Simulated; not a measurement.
# MnBr2 at 4 levels of theory: results, times and hardware

MnBr2 has 3 atoms, and is taken here with a charge of +1 and with spin multiplicity 5, which need not be its ground state. A run at the CCSD(T)/def2-SVP level (95 basis functions) finished in 24 s, on 4 threads of an Arm Neoverse V2, building on an earlier run. Every run below took under a minute.

Neighbour distances: Mn–Br 2.34 Å. Single points, computed with an electronic-structure code. Settings: unrestricted; no search from other starts; started from an earlier run. Each run used 4 threads of an Arm Neoverse V2.

| Method | Basis | Energy (hartree) | Correlation energy (hartree) | Wall time | Notes |
| --- | --- | --- | --- | --- | --- |
| PBE-D4 | def2-TZVP (141 functions) | −6298.09830 | – | 4.8 s |  |
| r²SCAN-D4 | def2-TZVP (141 functions) | −6299.05690 | – | 21 s |  |
| PBE0-D4 | def2-TZVP (141 functions) | −6298.28799 | – | 16 s |  |
| CCSD(T) | def2-SVP (95 functions) | −6294.39538 | −0.69559 | 24 s | 23 frozen orbitals |

No ratio to PBE-D4/def2-TZVP is drawn for r²SCAN-D4/def2-TZVP, PBE0-D4/def2-TZVP or CCSD(T)/def2-SVP, because of different settings or a start from an earlier run. ⟨S²⟩ of the unrestricted determinant reaches 7.00, against 6.00 for a pure spin state.

The CCSD(T)/def2-SVP run was launched with `dft run in.yaml --threads 4 --pin off --events-out ev --progress --plain --max-ram 3916MiB`.

Each time is the wall time of a single run on a host shared with other jobs, which makes it rough. The program was a development build of December 2026, and later builds may differ in speed. Results belong to these settings; their convergence is not shown here.
